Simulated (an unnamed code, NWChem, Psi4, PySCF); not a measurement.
# What PBE and CCSD(T) cost for SiH2OCl

SiH2OCl (SMILES O[SiH]Cl) has 5 atoms, and is taken here as neutral and with spin multiplicity 2. A run at the CCSD(T)/def2-TZVP level (117 basis functions) finished in 1.8 min in the unnamed code, on 1 thread of an Arm Neoverse V1.

Neighbour distances: Si–Cl 2.07 Å, Si–O 1.64 Å, Si–H 1.49 Å, O–H 0.96 Å. Single points, run with the unnamed code. Settings: unrestricted.

| Method | Basis | Energy (hartree) | Correlation energy (hartree) | Wall time | Hardware | Notes |
| --- | --- | --- | --- | --- | --- | --- |
| PBE | STO-3G (25 functions) | −816.24975 | – | 2.4 s | 1 thread, Arm Neoverse V2 |  |
| SVWN5 | STO-3G (25 functions) | −813.42279 | – | 1.2 s | 1 thread, Arm Neoverse V2 |  |
| r²SCAN | STO-3G (25 functions) | −816.64560 | – | 6.6 s | 1 thread, Arm Neoverse V2 |  |
| HF | STO-3G (25 functions) | −815.20701 | – | 0.20 s | 1 thread, Arm Neoverse V2 |  |
| B3LYP | STO-3G (25 functions) | −816.68998 | – | 2.5 s | 1 thread, Arm Neoverse V2 |  |
| PBE0 | STO-3G (25 functions) | −816.37790 | – | 2.4 s | 1 thread, Arm Neoverse V2 |  |
| ωB97M-V | STO-3G (25 functions) | −816.76809 | – | 30 s | 1 thread, Arm Neoverse V2 |  |
| B2PLYP | STO-3G (25 functions) | −816.29048 | – | 2.5 s | 1 thread, Arm Neoverse V2 | 11 frozen orbitals |
| MP2 | STO-3G (25 functions) | −815.27512 | −0.06811 | 0.20 s | 1 thread, Arm Neoverse V2 | 11 frozen orbitals |
| RPA@PBE | STO-3G (25 functions) | −815.35217 | −0.17335 | 2.8 s | 1 thread, Arm Neoverse V2 | 11 frozen orbitals |
| CCSD(T) | STO-3G (25 functions) | −815.29821 | −0.09120 | 0.36 s | 1 thread, Arm Neoverse V2 | 11 frozen orbitals |
| CCSD(T) | def2-TZVP (117 functions) | −825.14835 | −0.56881 | 1.8 min | 1 thread, Arm Neoverse V1 | 11 frozen orbitals |
| CCSDT | STO-3G (25 functions) | −815.29882 | −0.09182 | 0.96 s | 1 thread, Arm Neoverse V2 | 11 frozen orbitals |
| CCSDT(Q) | STO-3G (25 functions) | −815.29880 | −0.09179 | 1.5 s | 1 thread, Arm Neoverse V2 | 11 frozen orbitals |
| CCSDTQ | STO-3G (25 functions) | −815.29876 | −0.09175 | 90 s | 1 thread, Arm Neoverse V2 | 11 frozen orbitals |
| full CI | STO-3G (25 functions) | −815.29874 | – | 15 s | 1 thread, Arm Neoverse V2 | 11 frozen orbitals |

No ratio to PBE/STO-3G is drawn for the higher levels, because of different hardware or settings or searches for a lower state. CCSDTQ/STO-3G lies 0.55 millihartree below CCSD(T)/STO-3G.

The geometry is the same as above. Single points, computed with PySCF 2.14.0. Settings: STO-3G (25 functions); unrestricted. Each run used 1 thread of an Arm Neoverse V1.

| Method | Energy (hartree) | Correlation energy (hartree) | Dipole (D) | Notes |
| --- | --- | --- | --- | --- |
| PBE | −816.24975 | – | 2.60 |  |
| r²SCAN | −816.64560 | – | 2.64 |  |
| PBE0 | −816.37790 | – | 2.63 |  |
| B2PLYP | −816.29048 | – | – | 11 frozen orbitals |
| MP2 | −815.27512 | −0.06811 | – | 11 frozen orbitals |
| CISD | −815.29277 | −0.08576 | – | 11 frozen orbitals |
| CCSD(T) | −815.29821 | −0.09120 | – | 11 frozen orbitals |
| CCSDT | −815.29882 | −0.09182 | – | 11 frozen orbitals |

CCSDT lies 0.61 millihartree below CCSD(T).

The geometry is the same as above. Single points, run with Psi4 1.11. Settings: unrestricted.

| Method | Basis | Energy (hartree) | Correlation energy (hartree) | Dipole (D) | Hardware | Notes |
| --- | --- | --- | --- | --- | --- | --- |
| PBE | def2-TZVP (117 functions) | −825.80605 | – | 1.28 | 1 thread, Intel Xeon 6975P-C (Granite Rapids) | also forces |
| ωB97M-V | def2-TZVP (117 functions) | −826.15406 | – | 1.36 | 1 thread, Intel Xeon Platinum 8488C (Sapphire Rapids) |  |
| B2PLYP | def2-TZVP (117 functions) | −825.92243 | – | – | 1 thread, Intel Xeon Platinum 8488C (Sapphire Rapids) | 11 frozen orbitals |
| MP2 | aug-pcseg-2 (192 functions) | −826.96197 | −0.52295 | – | 1 thread, Intel Xeon 6975P-C (Granite Rapids) | 11 frozen orbitals; sfX2C; density fitting; density fitting for correlation |
| CCSD(T) | cc-pVDZ (60 functions) | −824.95297 | −0.43735 | – | 1 thread, Intel Xeon Platinum 8259CL (Cascade Lake) | 11 frozen orbitals |

The geometry is the same as above. Single points, run with NWChem 7.3.0. Settings: unrestricted. Each run used 1 thread of an Intel Xeon Platinum 8259CL (Cascade Lake).

| Method | Basis | Energy (hartree) | Correlation energy (hartree) | Dipole (D) | Notes |
| --- | --- | --- | --- | --- | --- |
| SVWN5 | def2-SVP (60 functions) | −822.67105 | – | 1.34 | also forces |
| r²SCAN | SBKJC-VDZ (28 functions) | −35.90062 | – | 1.58 | core potential; also forces |
| HF | def2-SVP (60 functions) | −824.21312 | – | 1.61 | also forces |
| PBE0 | def2-SVP (60 functions) | −825.50653 | – | 1.40 | also forces |
| CCSD | 6-31G* (54 functions) | −824.86482 | −0.39698 | – | 11 frozen orbitals |

The CCSD(T)/def2-TZVP run was launched with `dft run job.yaml --threads 1 --pin off --max-ram 2610MiB --events-out events.jsonl --progress --plain --runs-dir runs`.

Each time is the wall time of a single run on a shared host, where other jobs can slow it. The times of the unnamed code are those of a development build of December 2026. Unless noted, its times include a search for a lower state from other starts. Results belong to these settings; their convergence is not shown here.
